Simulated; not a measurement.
# MoSiH4O4F6 at 10 levels of theory: results, times and hardware

MoSiH4O4F6 has 16 atoms, and is taken here as neutral and with spin multiplicity 1. A run at the CCSD(T)/def2-TZVP level (395 basis functions) took 55 s, on one NVIDIA H100 GPU and 4 threads of an AMD EPYC 7R13 (Zen 3). Every run below took under a minute.

Neighbour distances: Mo–F 1.81 to 1.82 Å, Si–O 1.64 to 1.65 Å, O–H 0.96 Å. No bond of normal length joins MoF6 and SiH4O4, which come within 2.35 Å. Single points, computed with an electronic-structure code. Settings: core potential. Each run used one NVIDIA H100 GPU and 4 threads of an AMD EPYC 7R13 (Zen 3).

| Method | Basis | Energy (hartree) | Dipole (D) | Wall time | Notes |
| --- | --- | --- | --- | --- | --- |
| LDA | def2-TZVPP | −1253.79642 | 0.58 | 4.6 s | also forces |
| PBE-D4 | def2-TZVPP | −1259.99759 | 0.54 | 5.2 s | also forces |
| B97M-V | def2-TZVPP | −1260.59080 | 0.53 | 6.0 s | also forces |
| r²SCAN-D4 | def2-TZVPP | −1260.61571 | 0.54 | 4.8 s | also forces |
| B3LYP-D4 | def2-TZVPP | −1261.00884 | 0.53 | 4.5 s | also forces |
| PBE0-D4 | def2-TZVPP | −1259.92226 | 0.53 | 4.9 s | also forces |
| ωB97M-V | def2-TZVPP | −1260.60015 | 0.53 | 6.8 s | also forces |
| PBE-QIDH | def2-TZVPP | −1259.63021 | – | 5.1 s |  |
| MP2 | def2-TZVPP | −1258.79153 | – | 3.3 s |  |
| CCSD(T) | def2-TZVP (395 functions) | −1258.75716 | – | 55 s |  |

No ratio to PBE-D4/def2-TZVPP is drawn for the higher levels, because of different settings or a GPU on a shared host.

Each time is the wall time of a single run on a host shared with other jobs, which makes it rough. Other jobs may have used the GPU too. The program was a development build of December 2026, and later builds may differ in speed. Unless noted, its times include a search for a lower state from other starts. Results belong to these settings; their convergence is not shown here.
